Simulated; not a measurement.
# What PBEsol and r²SCAN cost for ZnSe

The system is a crystal of composition ZnSe. A relaxation of cell and atoms at the r²SCAN+rVV10 level (4 atoms, 6×6×6 k mesh) took 67 s, on 2 threads of an AMD EPYC 7R43 (Zen 3).

Starting cell: 4 atoms, space group Cmcm, edges of 6.794, 6.794 and 3.605 Å, angles of 90°, 90° and 149.2°, 21.31 Å³ per atom. Relaxation of cell and atoms, computed with an electronic-structure code. Settings: plane waves to 500 eV with PAW; a 6×6×6 k mesh; no spin polarisation. r²SCAN+rVV10 took 67 s on 2 threads of an AMD EPYC 7R43 (Zen 3). Result: relaxed volume 21.21 Å³/atom, gap 0.34 eV.

Starting cell: 8 atoms, space group P1, edges of 6.816, 6.764 and 7.080 Å, angles of 89.3°, 90.9° and 149.3°, 20.82 Å³ per atom. Relaxation of cell and atoms, run with an electronic-structure code. Settings: plane waves to 420 eV with PAW; a 6×6×4 k mesh; no spin polarisation. PBEsol took 18 min on 2 threads of an Arm Neoverse V2. Result: relaxed volume 22.79 Å³/atom, gap 1.51 eV.

The r²SCAN+rVV10 run was launched with `dft run input.yaml --threads 2 --pin off --max-ram 2211MiB --backend cpu --events-out ev --progress --plain --runs-dir out`.

Each time is the wall time of a single run on a shared host, where other jobs can slow it. The program was a development build of December 2026, and later builds may differ in speed. Gaps are read on the k mesh, which can miss the band edges. Results belong to these settings; their convergence is not shown here.
